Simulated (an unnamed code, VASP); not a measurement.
AlSi17N24 at 3 levels of theory: results, times and hardware

The system is a supercell of composition AlSi17N24 with a charge of −1 per cell. A run at the HSE06 level (42 atoms, 1×1×1 shifted k mesh) needed 18 s in the unnamed code, on 8 threads of an Intel Xeon Platinum 8488C (Sapphire Rapids), building on an earlier run.

Cell: 42 atoms, edges of 7.663, 7.663 and 8.778 Å, angles of 90°, 90° and 120°, 10.63 Å³ per atom. Single points with forces, computed with the unnamed code. Settings: a 1×1×1 shifted k mesh; no spin polarisation. Each one ran with 8 threads of an Intel Xeon Platinum 8488C (Sapphire Rapids).

Method  Basis                         Gap (eV)  Largest force (eV/Å)  Wall time  Notes
PBE     PAW (an earlier set), 420 eV  5.10      0.008                 1.3 s      started from an earlier run
r²SCAN  PAW (an earlier set), 500 eV  5.74      0.156                 2.8 s
HSE06   PAW (an earlier set), 420 eV  6.59      0.176                 18 s       started from an earlier run; also populations and analysis of states

No ratio to PBE is drawn for r²SCAN or HSE06, since the runs differ in settings. From PBE to HSE06 the gap goes from 5.10 to 6.59 eV.

Another structure of this composition: 42 atoms, edges of 7.595, 7.595 and 8.707 Å, angles of 90°, 90° and 120°, 10.36 Å³ per atom. Single points with forces and stress, computed with VASP 6.6.1. Settings: a 3×3×2 k mesh; no spin polarisation.

Method  Basis                    Largest force (eV/Å)  Hardware                                              Notes
PBE     PAW (Al, N, Si), 520 eV  0.022                 1 MPI rank, AMD EPYC (Zen 5)
r²SCAN  PAW (Al, N, Si), 580 eV  0.139                 1 × NVIDIA H100 + 4 MPI ranks, AMD EPYC 7R13 (Zen 3)  also field gradients

The HSE06 run was launched with:
    dft run input.yaml --threads 8 --pin off --max-ram 18841MiB --backend cpu --events-out ev --progress --plain --runs-dir out

Each time is the wall time of a single run on a shared host, where other jobs can slow it. The unnamed code was a development build of December 2026, and later builds may differ in speed. Gaps lie between the cell's highest filled and lowest empty level on the k mesh. The 1×1×1 mesh is coarse, and a denser one would cost more. The results hold for the settings shown, and need not be converged.
